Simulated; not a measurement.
# How long does CCSD(T) take for Si2H6OCl3F?

Si2H6OCl3F has 13 atoms, and is taken here as neutral and with spin multiplicity 1. A run at the CCSD(T)/def2-TZVPP level (356 basis functions) took 8.0 s, on one NVIDIA H100 GPU and 4 threads of an AMD EPYC 7R13 (Zen 3).

Neighbour distances: Si–Cl 2.01 to 2.02 Å, Si–F 1.58 Å, Si–H 1.48 to 1.49 Å, O–H 0.96 Å. No bond of normal length joins SiCl3F, SiH4 and H2O, which come within 2.48 Å. The geometry need not be a minimum. Single points, computed with an electronic-structure code.

| Method | Basis | Energy (hartree) | Correlation energy (hartree) | HOMO–LUMO gap (eV) | Wall time | Hardware | Notes |
| --- | --- | --- | --- | --- | --- | --- | --- |
| LDA | def2-TZVPP (356 functions) | −2130.61475 | – | – | 1.6 s | 1 × NVIDIA H100 + 4 threads, AMD EPYC 7R13 (Zen 3) |  |
| PBE-D4 | def2-TZVPP (356 functions) | −2137.57836 | – | – | 1.4 s | 1 × NVIDIA H100 + 4 threads, AMD EPYC 7R13 (Zen 3) |  |
| B97M-V | def2-TZVPP (356 functions) | −2138.05738 | – | – | 2.7 s | 1 × NVIDIA H100 + 4 threads, AMD EPYC 7R13 (Zen 3) |  |
| r²SCAN-D4 | def2-TZVPP (356 functions) | −2138.40133 | – | – | 2.4 s | 1 × NVIDIA H100 + 4 threads, AMD EPYC 7R13 (Zen 3) |  |
| HF | STO-3G (61 functions) | −2110.43471 | – | – | 0.25 s | 4 threads, AMD EPYC 7R13 (Zen 3) |  |
| B3LYP-D4 | def2-TZVPP (356 functions) | −2138.72915 | – | – | 1.6 s | 1 × NVIDIA H100 + 4 threads, AMD EPYC 7R13 (Zen 3) |  |
| PBE0-D4 | def2-TZVPP (356 functions) | −2137.75048 | – | 8.99 | 2.1 s | 1 × NVIDIA H100 + 4 threads, AMD EPYC 7R13 (Zen 3) |  |
| ωB97M-V | def2-TZVPP (356 functions) | −2138.45538 | – | – | 2.8 s | 1 × NVIDIA H100 + 4 threads, AMD EPYC 7R13 (Zen 3) |  |
| B2PLYP | def2-TZVPP (356 functions) | −2137.88495 | – | – | 2.5 s | 1 × NVIDIA H100 + 4 threads, AMD EPYC 7R13 (Zen 3) | 27 frozen orbitals |
| MP2 | def2-QZVPP (644 functions) | −2136.04827 | −1.46045 | – | 4.3 s | 1 × NVIDIA H100 + 4 threads, AMD EPYC 7R13 (Zen 3) | 27 frozen orbitals |
| RPA@PBE | def2-TZVPP (356 functions) | −2136.61473 | −2.18519 | – | 2.4 s | 1 × NVIDIA H100 + 4 threads, AMD EPYC 7R13 (Zen 3) | 27 frozen orbitals |
| CCSD(T) | def2-TZVPP (356 functions) | −2135.98839 | −1.46576 | – | 8.0 s | 1 × NVIDIA H100 + 4 threads, AMD EPYC 7R13 (Zen 3) | 27 frozen orbitals |

No ratio to PBE-D4/def2-TZVPP is drawn for the higher levels, because of different settings or a GPU on a shared host.

The CCSD(T)/def2-TZVPP run was launched with `dft run in.yaml --threads 4 --pin off --events-out ev --progress --plain --max-ram 46080MiB --backend cuda --devices 0, --max-vram 37GiB`.

Each time is the wall time of a single run on a shared host, where other jobs can slow it. Other jobs may have used the GPU too. The times of the program are those of a development build of December 2026. Unless noted, its times include a search for a lower state from other starts. The results hold for the settings shown, and need not be converged.
